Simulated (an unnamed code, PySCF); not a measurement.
# The cost of calculations on C4H5ClF2

C4H5ClF2 (SMILES CC=C(F)C(F)Cl) has 12 atoms, and is taken here as neutral and with spin multiplicity 1. A TDDFT calculation at the PBE0/def2-SVPD level (193 basis functions) finished in PySCF.

Neighbour distances: C–Cl 1.80 Å, C–F 1.36 Å, C–C 1.32 to 1.50 Å, C–H 1.08 to 1.10 Å. Single points, computed with the unnamed code. Each one ran with 2 threads of an Intel Xeon at 2.7 GHz.
- r²SCAN-D4 (def2-SVP, 127 functions; no search from other starts): 2.0 s; energy −814.66691 hartree
- HF (STO-3G, 44 functions): 0.49 s; energy −803.14758 hartree

No cost ratio is given, since the runs differ in settings.

Neighbour distances: C–Cl 1.80 Å, C–F 1.36 Å, C–C 1.32 to 1.50 Å, C–H 1.08 to 1.10 Å. TDDFT calculation with polarisability, computed with PySCF 2.14.0 (with in-house routines). Settings: def2-SVPD (193 functions); density fitting; PBE0 (6 singlets and 2 triplets). Result: lowest singlet excitation 5.99 eV, HOMO–LUMO gap 6.72 eV.

The r²SCAN-D4/def2-SVP run was launched with `dft run input.yaml --threads 2 --pin off --max-ram 4350MiB --events-out events.jsonl --progress --plain --runs-dir runs`.

Times are wall-clock times, each measured once on a host shared with other jobs, which makes it rough. The times of the unnamed code are those of a development build of December 2026. Unless noted, its times include a search for a lower state from other starts. The results hold for the settings shown, and need not be converged.
